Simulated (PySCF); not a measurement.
# How long does PBE0 take for C5H4Br2ClF?

C5H4Br2ClF (SMILES FC(=CC=C(Br)Br)CCl) has 13 atoms, and is taken here as neutral and with spin multiplicity 1. A run at the PBE0/def2-SVP level (186 basis functions) finished in 25 s in PySCF, on 1 thread of an Arm Neoverse N1. Every run below took under five minutes.

Neighbour distances include: C–Br 1.89 Å, C–Cl 1.81 Å, C–F 1.35 Å, C–C 1.34 to 1.48 Å. Single point, computed with PySCF 2.14.0 (with in-house routines). Settings: def2-SVP (186 functions); density fitting. PBE0 took 25 s on 1 thread of an Arm Neoverse N1. Result: energy −5899.19311 hartree, HOMO–LUMO gap 4.94 eV, dipole 1.86 D.

The geometry is the same as above. NMR calculation with field gradients and fields on a grid, run with PySCF 2.14.0 (with in-house routines). Settings: 6-31G* (174 functions); density fitting. KT2 took 92 s on 1 thread of an Arm Neoverse N1. Result: mean C shielding 87.4 ppm, mean H shielding 27.21 ppm, HOMO–LUMO gap 3.13 eV.

Each time is the wall time of a single run on a host shared with other jobs, which makes it rough. The results hold for the settings shown, and need not be converged.
